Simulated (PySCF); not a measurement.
# C9H7 at 2 levels of theory: results, times and hardware

C9H7 (SMILES [C-]#CCc1ccccc1) has 16 atoms, and is taken here with a charge of −1 and with spin multiplicity 1. An NMR calculation at the PBE0/pcSseg-1 level (188 basis functions) needed 38 s in PySCF, on 1 thread of an Intel Xeon Platinum 8488C (Sapphire Rapids). Every run below took under a minute.

Neighbour distances: C–C 1.22 to 1.51 Å, C–H 1.08 to 1.10 Å. NMR calculations, run with PySCF 2.14.0 (with in-house routines). Settings: density fitting. Each one ran with 1 thread of an Intel Xeon Platinum 8488C (Sapphire Rapids).

| Method | Basis | Mean C shielding (ppm) | Mean H shielding (ppm) | HOMO–LUMO gap (eV) | Wall time | Notes |
| --- | --- | --- | --- | --- | --- | --- |
| PBE0 | pcSseg-1 (188 functions) | 59.8 | 25.48 | 3.86 | 38 s | also field gradients, a triplet excitation and fields on a grid |
| mPW1PW91 | ANO-RCC-VDZP (161 functions) | 68.7 | 25.42 | 3.67 | 40 s |  |

No cost ratio is given, since the runs differ in settings.

Each time is the wall time of a single run on a host shared with other jobs, which makes it rough. Results belong to these settings; their convergence is not shown here.
